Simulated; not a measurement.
# Cd48Se49: results and run times by method

The system is a supercell of composition Cd48Se49 with a charge of +1 per cell. A run at the HSE06 level (97 atoms, 1×1×1 shifted k mesh) finished in 6.4 min, on one NVIDIA GB200 GPU and 8 threads of an Arm Neoverse V2. Every run below took under ten minutes.

Cell: 97 atoms, edges of 12.907, 14.903 and 14.042 Å, angles of 90°, 27.84 Å³ per atom. Single point with forces, populations and analysis of states, run with an electronic-structure code. Settings: plane waves to 420 eV with PAW; a 1×1×1 shifted k mesh; spin-polarised; symmetry off. HSE06 took 6.4 min on one NVIDIA GB200 GPU and 8 threads of an Arm Neoverse V2. Result: largest force 0.181 eV/Å.

At one k point in this cell, the results of HSE06 may be off.

Starting cell: 97 atoms, edges of 12.907, 14.903 and 14.042 Å, angles of 90°, 27.84 Å³ per atom. Its atoms' positions may differ from those above. Relaxation of the atoms, run with an electronic-structure code. Further output: populations. Settings: plane waves to 420 eV with PAW; a 1×1×1 shifted k mesh; spin-polarised; symmetry off. PBEsol took 14 s on one NVIDIA GB200 GPU and 8 threads of an Arm Neoverse V2. Result: gap 0.38 eV, net moment 3.00 μB.

The HSE06 run was launched with `dft run in.yaml --threads 8 --pin off --max-ram 118750MiB --runs-dir r --events-out ev --progress --plain --backend cuda --devices 0, --max-vram 170GiB`.

Each time is the wall time of a single run on a shared host, where other jobs can slow it. Other jobs may have used the GPU too. The times of the program are those of a development build of December 2026. With spin, its times can include a search for a lower state. Gaps lie between the cell's highest filled and lowest empty level on the k mesh. Results belong to these settings; their convergence is not shown here.
